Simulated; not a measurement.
# CH9NSi2: results and run times by method

CH9NSi2 (SMILES C[SiH2][SiH2]N) has 13 atoms, and is taken here as neutral and with spin multiplicity 1. A run at the CCSD(T)/def2-TZVPP level (272 basis functions) took 2.1 min, on 4 threads of an Arm Neoverse V2. Every run below took under five minutes.

Neighbour distances include: Si–Si 2.34 Å, Si–N 1.73 Å, Si–C 1.88 Å, Si–H 1.49 to 1.50 Å. Single points, run with an electronic-structure code. Each run used 4 threads of an Arm Neoverse V2.

| Method | Basis | Energy (hartree) | Correlation energy (hartree) | HOMO–LUMO gap (eV) | Dipole (D) | Wall time | Notes |
| --- | --- | --- | --- | --- | --- | --- | --- |
| BLYP-D4 | def2-TZVPP (272 functions) | −677.30279 | – | 4.90 | – | 2.0 s |  |
| revPBE-D4 | def2-TZVPP (272 functions) | −677.21941 | – | 4.94 | – | 1.9 s |  |
| B97M-V | def2-TZVPP (272 functions) | −677.19124 | – | 5.39 | – | 8.5 s |  |
| r²SCAN-D4 | def2-TZVPP (272 functions) | −677.23567 | – | 5.54 | 0.80 | 4.6 s | also forces |
| CAM-B3LYP-D4 | def2-TZVPP (272 functions) | −677.31561 | – | 9.34 | – | 3.3 s |  |
| HSE06-D4 | def2-TZVPP (272 functions) | −676.97133 | – | 6.26 | – | 3.1 s |  |
| PBE0-D4 | def2-TZVPP (272 functions) | −676.99129 | – | 7.03 | – | 2.8 s |  |
| B2PLYP | def2-TZVPP (272 functions) | −677.01456 | – | – | – | 4.8 s | 12 frozen orbitals |
| MP2 | ANO-RCC-VTZP (254 functions) | −677.43346 | −0.65515 | – | – | 4.9 s | 12 frozen orbitals; density fitting; also forces |
| RPA@PBE | def2-TZVPP (272 functions) | −676.62700 | −1.16307 | – | – | 5.5 s | 12 frozen orbitals |
| CCSD(T) | def2-TZVPP (272 functions) | −676.25268 | −0.73630 | – | – | 2.1 min | 12 frozen orbitals |

On like hardware and at like settings, B2PLYP/def2-TZVPP took about 2.4 times as long as BLYP-D4/def2-TZVPP, RPA@PBE/def2-TZVPP about 2.8 times and CCSD(T)/def2-TZVPP about 62 times. No ratio to BLYP-D4/def2-TZVPP is drawn for r²SCAN-D4/def2-TZVPP or MP2/ANO-RCC-VTZP, since the runs differ in settings.

The CCSD(T)/def2-TZVPP run was launched with `dft run in.yaml --threads 4 --pin off --events-out ev --progress --plain --max-ram 10444MiB`.

Times are wall-clock times, each measured once on a host shared with other jobs, which makes it rough. The program was a development build of December 2026, and later builds may differ in speed. Unless noted, its times include a search for a lower state from other starts. The results hold for the settings shown, and need not be converged.
